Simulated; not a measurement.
# The cost of calculations on C3H5BN2O

C3H5BN2O (SMILES Bc1nccn1O) has 12 atoms, and is taken here as neutral and with spin multiplicity 1. A run at the CCSD(T)/def2-SVP level (123 basis functions) took 39 s, on 2 threads of an Intel Xeon at 2.5 GHz (Skylake/Cascade Lake). Every run below took under a minute.

Neighbour distances include: N–O 1.35 Å, C–N 1.33 to 1.39 Å, C–C 1.40 Å, B–C 1.51 Å. Single points, computed with an electronic-structure code. Each run used 2 threads of an Intel Xeon at 2.5 GHz (Skylake/Cascade Lake).
- MP2 (def2-TZVPP, 287 functions; 7 frozen orbitals): 20 s; energy −326.20477 hartree, correlation energy −1.21652 hartree
- CCSD(T) (def2-SVP, 123 functions; 7 frozen orbitals): 39 s; energy −325.67660 hartree, correlation energy −1.06208 hartree

No ratio is drawn from the two times, since the runs differ in settings.

Another geometry was used too. Neighbour distances include: N–O 1.38 Å, C–N 1.33 to 1.37 Å, C–C 1.38 Å, B–C 1.52 Å. Single point, run with an electronic-structure code. Settings: def2-SVP (123 functions); no search from other starts. r²SCAN-D4 took 4.2 s on 2 threads of an Intel Xeon at 2.5 GHz (Skylake/Cascade Lake). Result: energy −326.38960 hartree, HOMO–LUMO gap 3.92 eV.

The CCSD(T)/def2-SVP run was launched with `dft run input.yaml --threads 2 --pin off --max-ram 5220MiB --events-out events.jsonl --progress --plain --runs-dir runs`.

Each time is the wall time of a single run on a host shared with other jobs, which makes it rough. The program was a development build of December 2026, and later builds may differ in speed. Unless noted, its times include a search for a lower state from other starts. Results belong to these settings; their convergence is not shown here.
